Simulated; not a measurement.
# The cost of calculations on Mg3Tl

The system is a crystal of composition Mg3Tl. A relaxation of cell and atoms at the r²SCAN level (8 atoms, 9×9×8 k mesh) took 3.6 min, on 1 thread of an Arm Neoverse V1.

Starting cell: 8 atoms, space group P6_3/mmc, edges of 6.314, 6.314 and 5.170 Å, angles of 90°, 90° and 120°, 22.31 Å³ per atom. Relaxations of cell and atoms, computed with an electronic-structure code. Settings: a 9×9×8 k mesh; no spin polarisation.

| Method | Basis | Relaxed volume (Å³/atom) | Gap (eV) | Wall time | Hardware | Notes |
| --- | --- | --- | --- | --- | --- | --- |
| PBE | PAW, 420 eV | 23.36 | none | 49 s | 4 threads, Arm Neoverse V1 | also fields on a grid |
| r²SCAN | PAW, 500 eV | 22.49 | none | 3.6 min | 1 thread, Arm Neoverse V1 |  |

No cost ratio is given, since the runs differ in hardware and settings.

The r²SCAN run was launched with `dft run input.yaml --threads 1 --pin off --max-ram 2560MiB --backend cpu --events-out ev --progress --plain --runs-dir out`.

Times are wall-clock times, each measured once on a shared host, where other jobs can slow it. The times of the program are those of a development build of December 2026. Results belong to these settings; their convergence is not shown here.
